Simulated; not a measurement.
How long does CCSD(T) take for CH6B2O3?

CH6B2O3 (SMILES CB(O)B(O)O) has 12 atoms, and is taken here as neutral and with spin multiplicity 1. A run at the CCSD(T)/def2-TZVPP level (270 basis functions) needed 4.9 min, on 4 threads of an Arm Neoverse V2. Every run below took under ten minutes.

Neighbour distances include: B–O 1.36 to 1.37 Å, B–C 1.56 Å, B–B 1.73 Å, O–H 0.96 Å. Single points, computed with an electronic-structure code. Each one ran with 4 threads of an Arm Neoverse V2.

Method     Basis                       Energy (hartree)  Correlation energy (hartree)  HOMO–LUMO gap (eV)  Dipole (D)  Wall time  Notes
BLYP-D4    def2-TZVPP (270 functions)  −317.31576        –                             4.66                –           2.3 s
revPBE-D4  def2-TZVPP (270 functions)  −317.30115        –                             4.63                –           2.2 s
B97M-V     def2-TZVPP (270 functions)  −317.33862        –                             5.18                –           10 s
r²SCAN-D4  def2-TZVPP (270 functions)  −317.21601        –                             5.09                3.68        5.5 s      also forces
BHLYP-D4   def2-TZVPP (270 functions)  −317.23504        –                             9.36                –           3.1 s
HSE06-D4   def2-TZVPP (270 functions)  −317.01187        –                             6.15                –           3.1 s
PBE0-D4    def2-TZVPP (270 functions)  −317.02836        –                             6.94                –           2.9 s
B2PLYP     def2-TZVPP (270 functions)  −317.15281        –                             –                   –           6.0 s      6 frozen orbitals
MP2        def2-QZVPP (522 functions)  −316.80356        −1.16991                      –                   –           28 s       6 frozen orbitals
RPA@PBE    def2-TZVPP (270 functions)  −317.27482        −1.71977                      –                   –           6.5 s      6 frozen orbitals
CCSD(T)    def2-TZVPP (270 functions)  −316.77851        −1.15985                      –                   –           4.9 min    6 frozen orbitals

At the same numerical settings on the same kind of machine, B2PLYP/def2-TZVPP took about 2.6 times as long as BLYP-D4/def2-TZVPP, RPA@PBE/def2-TZVPP about 2.8 times and CCSD(T)/def2-TZVPP about 130 times. No ratio to BLYP-D4/def2-TZVPP is drawn for r²SCAN-D4/def2-TZVPP or MP2/def2-QZVPP, since the runs differ in settings.

The CCSD(T)/def2-TZVPP run was launched with:
    dft run in.yaml --threads 4 --pin off --events-out ev --progress --plain --max-ram 10444MiB

Each time is the wall time of a single run on a shared host, where other jobs can slow it. The times of the program are those of a development build of December 2026. Unless noted, its times include a search for a lower state from other starts. Results belong to these settings; their convergence is not shown here.
